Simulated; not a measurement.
# Timings for PdHg2Tl2Cl8: r²SCAN, HSE06 and more

The system is a crystal of composition PdHg2Tl2Cl8. A run at the HSE06 level (13 atoms, 4×4×2 k mesh) needed 6.8 min, on 4 threads of an AMD EPYC 9R14 (Zen 4). Every run below took under ten minutes.

Cell: 13 atoms, space group C2/m, edges of 6.629, 6.629 and 9.819 Å, angles of 106.1°, 106.1° and 61.4°, 27.59 Å³ per atom. Single points with forces, stress, DOS, Bader charges, populations and fields on a grid, computed with an electronic-structure code. Settings: no spin polarisation. Each run used 4 threads of an AMD EPYC 9R14 (Zen 4).

| Method | Basis | k mesh | Gap (eV) | Pressure (GPa) | Largest force (eV/Å) | Wall time | Notes |
| --- | --- | --- | --- | --- | --- | --- | --- |
| r²SCAN | PAW (an earlier set), 500 eV | 4×4×4 | 1.88 | 0.0 | 0.005 | 68 s | also bands on a path |
| HSE06 | PAW (an earlier set), 420 eV | 4×4×2 | 3.01 | 0.5 | 0.167 | 6.8 min | also bands on a path |
| PBE0 | PAW (an earlier set), 420 eV | 4×4×2 | 3.75 | 0.4 | 0.170 | 3.4 min |  |

No ratio to r²SCAN is drawn for HSE06 or PBE0, since the runs differ in settings.

Starting cell: 13 atoms, space group C2/m, edges of 6.601, 6.601 and 9.752 Å, angles of 106.5°, 106.5° and 61.3°, 27.05 Å³ per atom. Relaxation of cell and atoms, computed with an electronic-structure code. Settings: plane waves to 500 eV with PAW (an earlier set); a 4×4×4 k mesh; no spin polarisation. r²SCAN took 1.7 min on 4 threads of an AMD EPYC 9R14 (Zen 4). Result: relaxed volume 27.59 Å³/atom, gap 1.88 eV.

The HSE06 run was launched with `dft run input.yaml --threads 4 --pin off --max-ram 10240MiB --backend cpu --events-out ev --progress --plain --runs-dir out`.

Times are wall-clock times, each measured once on a shared host, where other jobs can slow it. The times of the program are those of a development build of December 2026. Gaps are read on the k mesh, which can miss the band edges. The results hold for the settings shown, and need not be converged.
